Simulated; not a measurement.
# C2H7GaN2: results and run times by method

C2H7GaN2 (SMILES N=C[CH2][GaH][NH2]) has 12 atoms, and is taken here as neutral and with spin multiplicity 1. A run at the CCSD(T)/def2-TZVPP level (270 basis functions) needed 4.3 min, on 4 threads of an Arm Neoverse V2. Every run below took under five minutes.

Neighbour distances include: Ga–N 1.81 Å, Ga–C 1.99 Å, C–N 1.27 Å, C–C 1.48 Å. Single points, run with an electronic-structure code. Each one ran with 4 threads of an Arm Neoverse V2.

| Method | Basis | Energy (hartree) | Correlation energy (hartree) | HOMO–LUMO gap (eV) | Dipole (D) | Wall time | Notes |
| --- | --- | --- | --- | --- | --- | --- | --- |
| PBE-D4 | def2-TZVPP (270 functions) | −2114.33503 | – | 4.26 | 3.37 | 2.5 s | also forces |
| r²SCAN-D4 | def2-TZVPP (270 functions) | −2114.74093 | – | 4.80 | 3.42 | 4.7 s | also forces |
| PBE0-D4 | def2-TZVPP (270 functions) | −2114.38720 | – | 6.56 | – | 3.0 s |  |
| ωB97M-V | def2-TZVPP (270 functions) | −2114.67030 | – | 10.60 | 3.34 | 11 s | also forces |
| ωB97X-V | def2-TZVPP (270 functions) | −2114.62348 | – | 10.91 | – | 7.5 s |  |
| B2PLYP | def2-TZVPP (270 functions) | −2114.33562 | – | – | – | 6.0 s | 13 frozen orbitals |
| MP2 | def2-QZVPP (527 functions) | −2113.36564 | −1.28274 | – | – | 26 s | 13 frozen orbitals |
| CCSD(T) | def2-TZVPP (270 functions) | −2113.08803 | −1.05466 | – | – | 4.3 min | 13 frozen orbitals |

On like hardware and at like settings, r²SCAN-D4/def2-TZVPP took about 1.9 times as long as PBE-D4/def2-TZVPP, and ωB97M-V/def2-TZVPP about 4.5 times. No ratio to PBE-D4/def2-TZVPP is drawn for the other higher levels, since the runs differ in settings.

The CCSD(T)/def2-TZVPP run was launched with `dft run in.yaml --threads 4 --pin off --events-out ev --progress --plain --max-ram 10444MiB`.

Times are wall-clock times, each measured once on a host shared with other jobs, which makes it rough. The times of the program are those of a development build of December 2026. Unless noted, its times include a search for a lower state from other starts. The results hold for the settings shown, and need not be converged.
